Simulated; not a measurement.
How long does r²SCAN take for Rb4CaSe4O14?

The system is a periodic cell of composition Rb4CaSe4O14. A run at the r²SCAN level (23 atoms, 5×5×5 k mesh) needed 16 min, on 2 threads of an Intel Xeon at 2.5 GHz (Skylake/Cascade Lake).

Cell: 23 atoms, space group P1, edges of 7.910, 8.051 and 8.215 Å, angles of 64.5°, 82.5° and 82.5°, 20.29 Å³ per atom. Single points with forces, stress, populations and field gradients, computed with an electronic-structure code. Settings: a 5×5×5 k mesh; no spin polarisation. Each one ran with 2 threads of an Intel Xeon at 2.5 GHz (Skylake/Cascade Lake).

Method  Basis        Gap (eV)  Pressure (GPa)  Largest force (eV/Å)  Wall time  Notes
PBE     PAW, 420 eV  1.77      −0.6            0.349                 8.5 min    also fields on a grid
r²SCAN  PAW, 500 eV  2.17      −3.8            1.163                 16 min

No cost ratio is given, since the runs differ in settings.

The r²SCAN run was launched with:
    dft run input.yaml --threads 2 --pin off --max-ram 5120MiB --backend cpu --events-out ev --progress --plain --runs-dir out

Each time is the wall time of a single run on a host shared with other jobs, which makes it rough. The times of the program are those of a development build of December 2026. Gaps are read on the k mesh, which can miss the band edges. Results belong to these settings; their convergence is not shown here.
